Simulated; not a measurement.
# How long does CCSD(T) take for AlSiH3SO?

AlSiH3SO (SMILES [SiH3][Al]1[O][S]1) has 7 atoms, and is taken here as neutral and with spin multiplicity 1. A run at the CCSD(T)/def2-TZVPP level (199 basis functions) finished in 20 s, on 2 threads of an Intel Xeon 6975P-C (Granite Rapids). Every run below took under a minute.

Neighbour distances include: Al–S 2.11 Å, Al–Si 2.43 Å, S–O 1.80 Å, Al–O 1.72 Å. Single points, computed with an electronic-structure code. Settings: def2-TZVPP (199 functions). Each run used 2 threads of an Intel Xeon 6975P-C (Granite Rapids).

| Method | Energy (hartree) | Correlation energy (hartree) | HOMO–LUMO gap (eV) | Wall time | Notes |
| --- | --- | --- | --- | --- | --- |
| PBE-D4 | −1006.67839 | – | – | 1.4 s |  |
| r²SCAN-D4 | −1007.08981 | – | – | 2.5 s |  |
| B3LYP-D4 | −1007.27616 | – | – | 1.9 s |  |
| PBE0-D4 | −1006.75264 | – | 4.20 | 1.9 s |  |
| ωB97M-V | −1007.12071 | – | – | 5.0 s |  |
| CCSD(T) | −1005.71816 | −0.67014 | – | 20 s | 16 frozen orbitals |

With matching settings and hardware, r²SCAN-D4 took about 1.8 times as long as PBE-D4, ωB97M-V about 3.7 times and CCSD(T) about 14 times.

The CCSD(T) run was launched with `dft run in.yaml --threads 2 --pin off --events-out ev --progress --plain --max-ram 4352MiB`.

Each time is the wall time of a single run on a shared host, where other jobs can slow it. The times of the program are those of a development build of December 2026. Unless noted, its times include a search for a lower state from other starts. Results belong to these settings; their convergence is not shown here.
